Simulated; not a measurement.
# BH2O2Cl at 2 levels of theory: results, times and hardware

BH2O2Cl has 6 atoms, and is taken here with a charge of +1 and with spin multiplicity 2. A run at the B3LYP/6-31G* level (68 basis functions) needed 28 s, on 1 thread of an Intel Xeon Platinum 8259CL (Cascade Lake).

Neighbour distances: B–Cl 1.77 Å, B–O 1.35 to 1.36 Å, O–H 0.96 Å. Single points, run with an electronic-structure code. Settings: unrestricted. Each run used 1 thread of an Intel Xeon Platinum 8259CL (Cascade Lake).

| Method | Basis | Energy (hartree) | Wall time |
| --- | --- | --- | --- |
| HF | 3-21G (44 functions) | −631.63785 | 2.4 s |
| B3LYP | 6-31G* (68 functions) | −636.41535 | 28 s |

No cost ratio is given, since the runs differ in settings.

The B3LYP/6-31G* run was launched with `dft run in.yaml --threads 1 --pin off --max-ram 2610MiB --events-out events.jsonl --progress --plain --runs-dir runs`.

Times are wall-clock times, each measured once on a shared host, where other jobs can slow it. The program was a development build of December 2026, and later builds may differ in speed. Unless noted, its times include a search for a lower state from other starts. The results hold for the settings shown, and need not be converged.
